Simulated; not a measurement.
# Timings for B4N4H14: PBE and PBE0

B4N4H14 has 22 atoms, and is taken here as neutral and with spin multiplicity 3, which need not be its ground state. A run at the PBE0-D4/def2-TZVP level (332 basis functions) needed 81 s, on 4 threads of an Arm Neoverse V2. Every run below took under five minutes.

Neighbour distances: B–N 1.57 to 1.62 Å, N–H 1.02 Å, B–H 1.22 to 1.23 Å. Single points, computed with an electronic-structure code. Settings: def2-TZVP (332 functions); unrestricted; no search from other starts. Each run used 4 threads of an Arm Neoverse V2.

| Method | Energy (hartree) | Wall time | Notes |
| --- | --- | --- | --- |
| PBE-D4 | −326.52323 | 12 s | started from an earlier run |
| PBE0-D4 | −326.54780 | 81 s |  |

No ratio is drawn from the two times, since the runs differ in settings.

The PBE0-D4 run was launched with `dft run in.yaml --threads 4 --pin off --events-out ev --progress --plain --max-ram 4787MiB`.

Each time is the wall time of a single run on a host shared with other jobs, which makes it rough. The times of the program are those of a development build of December 2026. Results belong to these settings; their convergence is not shown here.
